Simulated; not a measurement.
# What PBEsol and r²SCAN cost for GeSi6C5

The system is a crystal of composition GeSi6C5. A relaxation of cell and atoms at the r²SCAN level (12 atoms, 6×6×6 k mesh) took 74 s, on 2 threads of an Intel Xeon 6975P-C (Granite Rapids). Every run below took under five minutes.

Starting cell: 12 atoms, space group P31m, edges of 5.282, 5.566 and 5.566 Å, angles of 120°, 90° and 90°, 11.81 Å³ per atom. Relaxation of cell and atoms, run with an electronic-structure code. Further output: fields on a grid. Settings: plane waves to 500 eV with PAW; a 6×6×6 k mesh; no spin polarisation. r²SCAN took 74 s on 2 threads of an Intel Xeon 6975P-C (Granite Rapids). Result: relaxed volume 11.76 Å³/atom, gap 1.86 eV.

Starting cell: 12 atoms, space group P31m, edges of 5.280, 5.566 and 5.566 Å, angles of 120°, 90° and 90°, 11.80 Å³ per atom. Relaxation of cell and atoms, computed with an electronic-structure code. Settings: plane waves to 420 eV with PAW; a 6×6×6 k mesh; no spin polarisation. PBEsol took 1.7 min on 2 threads of an Arm Neoverse V1. Result: relaxed volume 11.72 Å³/atom, gap 1.40 eV.

The r²SCAN run was launched with `dft run input.yaml --threads 2 --pin off --max-ram 5120MiB --backend cpu --events-out ev --progress --plain --runs-dir out`.

Times are wall-clock times, each measured once on a shared host, where other jobs can slow it. The times of the program are those of a development build of December 2026. Gaps are read on the k mesh, which can miss the band edges. Results belong to these settings; their convergence is not shown here.
